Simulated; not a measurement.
# How long does r²SCAN take for K3Lu3Hg2?

The system is a crystal of composition K3Lu3Hg2. A run at the r²SCAN level (8 atoms, 6×6×6 k mesh) took 2.2 min, on 1 thread of an Arm Neoverse V1. Every run below took under ten minutes.

Cell: 8 atoms, space group R-3m, edges of 7.519 Å, angles of 54.1°, 32.39 Å³ per atom. Single points with forces and stress, run with an electronic-structure code. Settings: a 6×6×6 k mesh; no spin polarisation. Each run used 1 thread of an Arm Neoverse V1.
- PBE (plane waves to 420 eV with PAW; also bands on a path, DOS, Bader charges, populations and fields on a grid): 5.1 min; no gap, pressure 0.0 GPa
- r²SCAN (plane waves to 500 eV with PAW): 2.2 min; no gap, pressure −1.0 GPa

No cost ratio is given, since the runs differ in settings.

The r²SCAN run was launched with `dft run input.yaml --threads 1 --pin off --max-ram 2560MiB --backend cpu --events-out ev --progress --plain --runs-dir out`.

Times are wall-clock times, each measured once on a shared host, where other jobs can slow it. The program was a development build of December 2026, and later builds may differ in speed. Results belong to these settings; their convergence is not shown here.
